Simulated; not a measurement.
What PBE and RPA@PBE cost for CoHCl

CoHCl has 3 atoms, and is taken here with a charge of +1 and with spin multiplicity 3, which need not be its ground state. A run at the RPA@PBE/def2-SVP level (54 basis functions) needed 1.9 min, on 1 thread of an Arm Neoverse V1. Every run below took under five minutes.

Neighbour distances: Co–Cl 2.15 Å, Co–H 1.57 Å. Single points, run with an electronic-structure code. Settings: unrestricted. Each one ran with 1 thread of an Arm Neoverse V1.

Method   Basis                    Energy (hartree)  Correlation energy (hartree)  Wall time  Notes
PBE      def2-SVP (54 functions)  −1842.43030       –                             52 s
r²SCAN   def2-SVP (54 functions)  −1842.81636       –                             2.4 min    also forces
HF       def2-SVP (54 functions)  −1840.82716       –                             20 s
B3LYP    def2-SVP (54 functions)  −1842.90731       –                             54 s
HSE06    def2-SVP (54 functions)  −1842.45763       –                             60 s
r²SCANh  def2-SVP (54 functions)  −1842.79564       –                             2.1 min
B2PLYP   def2-SVP (54 functions)  −1842.38791       –                             70 s       14 frozen orbitals
MP2      6-31G (44 functions)     −1841.12490       −0.20569                      19 s       no frozen orbitals; also forces
RPA@PBE  def2-SVP (54 functions)  −1841.28813       −0.63761                      1.9 min    14 frozen orbitals

No ratio to PBE/def2-SVP is drawn for the higher levels, because of different settings or searches for a lower state. ⟨S²⟩ of the unrestricted determinant reaches 3.04, against 2.00 for a pure spin state.

The RPA@PBE/def2-SVP run was launched with:
    dft run in.yaml --threads 1 --pin off --events-out ev --progress --plain --max-ram 2393MiB

Each time is the wall time of a single run on a host shared with other jobs, which makes it rough. The program was a development build of December 2026, and later builds may differ in speed. Unless noted, its times include a search for a lower state from other starts. Results belong to these settings; their convergence is not shown here.
